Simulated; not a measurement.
# MgAlBH4O: results and run times by method

MgAlBH4O has 8 atoms, and is taken here as neutral and with spin multiplicity 1. A run at the B3LYP-D4/def2-TZVPP level (192 basis functions) needed 1.1 s, on 2 threads of an AMD EPYC 9R45 (Zen 5). Every run below took under ten seconds.

Neighbour distances include: Al–O 1.64 Å, Mg–O 1.87 Å, Mg–B 2.32 Å, Al–H 1.60 Å. Single points, computed with an electronic-structure code. Settings: def2-TZVPP (192 functions). Each one ran with 2 threads of an AMD EPYC 9R45 (Zen 5).

| Method | Energy (hartree) | HOMO–LUMO gap (eV) | Wall time |
| --- | --- | --- | --- |
| PBE-D4 | −544.64422 | – | 1.6 s |
| r²SCAN-D4 | −544.91178 | – | 3.3 s |
| B3LYP-D4 | −545.08540 | – | 1.1 s |
| PBE0-D4 | −544.67406 | 1.25 | 1.2 s |
| ωB97M-V | −544.92620 | – | 3.6 s |

On like hardware and at like settings, r²SCAN-D4 took about 2.0 times as long as PBE-D4, and ωB97M-V about 2.2 times.

The B3LYP-D4 run was launched with `dft run in.yaml --threads 2 --pin off --events-out ev --progress --plain --max-ram 4352MiB`.

Times are wall-clock times, each measured once on a shared host, where other jobs can slow it. The times of the program are those of a development build of December 2026. Unless noted, its times include a search for a lower state from other starts. The results hold for the settings shown, and need not be converged.
